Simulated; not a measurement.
# The cost of calculations on C3H5Al

C3H5Al (SMILES C#[C][AlH][CH3]) has 9 atoms, and is taken here as neutral and with spin multiplicity 1. A run at the CCSD(T)/def2-QZVPP level (391 basis functions) took 7.5 s, on one NVIDIA H100 GPU and 2 threads of an AMD EPYC 7R13 (Zen 3). Every run below took under ten seconds.

Neighbour distances: Al–C 1.91 to 1.94 Å, C–C 1.21 Å, Al–H 1.58 Å, C–H 1.07 to 1.10 Å. Single points, run with an electronic-structure code.

| Method | Basis | Energy (hartree) | Correlation energy (hartree) | HOMO–LUMO gap (eV) | Dipole (D) | Wall time | Hardware | Notes |
| --- | --- | --- | --- | --- | --- | --- | --- | --- |
| LDA | def2-TZVPP (205 functions) | −357.57282 | – | 4.23 | – | 1.4 s | 2 threads, AMD EPYC 7R13 (Zen 3) |  |
| BLYP-D4 | def2-TZVPP (205 functions) | −359.71343 | – | 4.32 | – | 1.9 s | 2 threads, AMD EPYC 7R13 (Zen 3) |  |
| B97M-V | def2-TZVPP (205 functions) | −359.69975 | – | 4.79 | – | 6.0 s | 2 threads, AMD EPYC 7R13 (Zen 3) |  |
| r²SCAN-D4 | def2-TZVPP (205 functions) | −359.64751 | – | 4.89 | 0.71 | 3.8 s | 2 threads, AMD EPYC 7R13 (Zen 3) | also forces |
| CAM-B3LYP-D4 | def2-TZVPP (205 functions) | −359.69045 | – | 8.65 | – | 2.6 s | 2 threads, AMD EPYC 7R13 (Zen 3) |  |
| HSE06-D4 | def2-TZVPP (205 functions) | −359.47239 | – | 5.59 | – | 2.3 s | 2 threads, AMD EPYC 7R13 (Zen 3) |  |
| PBE0-D4 | def2-TZVPP (205 functions) | −359.48598 | – | 6.36 | – | 2.3 s | 2 threads, AMD EPYC 7R13 (Zen 3) |  |
| B2PLYP | def2-TZVPP (205 functions) | −359.52815 | – | – | – | 4.2 s | 2 threads, AMD EPYC 7R13 (Zen 3) | 8 frozen orbitals |
| RPA@PBE | def2-TZVPP (205 functions) | −359.34164 | −0.94277 | – | – | 3.6 s | 2 threads, AMD EPYC 7R13 (Zen 3) | 8 frozen orbitals |
| CCSD(T) | def2-TZVPP (205 functions) | −359.05260 | −0.61533 | – | – | 2.3 s | 1 × NVIDIA H100 + 2 threads, AMD EPYC 7R13 (Zen 3) | 8 frozen orbitals |
| CCSD(T) | def2-QZVPP (391 functions) | −359.09599 | −0.64660 | – | – | 7.5 s | 1 × NVIDIA H100 + 2 threads, AMD EPYC 7R13 (Zen 3) | 8 frozen orbitals |

On like hardware and at like settings, PBE0-D4/def2-TZVPP took about 1.2 times as long as BLYP-D4/def2-TZVPP, B2PLYP/def2-TZVPP about 2.2 times and RPA@PBE/def2-TZVPP about 1.9 times. No ratio to BLYP-D4/def2-TZVPP is drawn for r²SCAN-D4/def2-TZVPP, CCSD(T)/def2-TZVPP or CCSD(T)/def2-QZVPP, since the runs differ in hardware or settings.

The CCSD(T)/def2-QZVPP run was launched with `dft run in.yaml --threads 2 --pin off --events-out ev --progress --plain --max-ram 20480MiB --backend cuda --devices 0, --max-vram 18GiB`.

Each time is the wall time of a single run on a host shared with other jobs, which makes it rough. Other jobs may have used the GPU too. The times of the program are those of a development build of December 2026. Unless noted, its times include a search for a lower state from other starts. The results hold for the settings shown, and need not be converged.
